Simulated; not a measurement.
# How long does B3LYP take for C22H29IO?

C22H29IO has 53 atoms, and is taken here with a charge of −1 and with spin multiplicity 2. A run at the B3LYP-D4/def2-SVP level (493 basis functions) needed 2.9 min, on 8 threads of an AMD EPYC, building on an earlier run. Every run below took under five minutes.

Neighbour distances: C–I 2.12 Å, C–O 1.37 to 1.46 Å, C–C 1.40 to 1.55 Å, C–H 1.10 to 1.11 Å. Single points, computed with an electronic-structure code. Settings: def2-SVP (493 functions); unrestricted; no search from other starts; density fitting; core potential. Each run used 8 threads of an AMD EPYC.

| Method | Energy (hartree) | Wall time | Notes |
| --- | --- | --- | --- |
| PBE-D4 | −1226.88536 | 70 s | started from an earlier run |
| B3LYP-D4 | −1228.24773 | 2.9 min | started from an earlier run |
| PBE0-D4 | −1227.01791 | 4.5 min |  |

No ratio to PBE-D4 is drawn for B3LYP-D4 or PBE0-D4, because of different settings or a start from an earlier run. The highest filled level lies above zero in at least one run, where the extra charge is then held only by the finite basis.

The B3LYP-D4 run was launched with `dft run in.yaml --threads 8 --pin off --events-out ev --progress --plain --max-ram 19148MiB`.

Each time is the wall time of a single run on a shared host, where other jobs can slow it. The program was a development build of December 2026, and later builds may differ in speed. The results hold for the settings shown, and need not be converged.
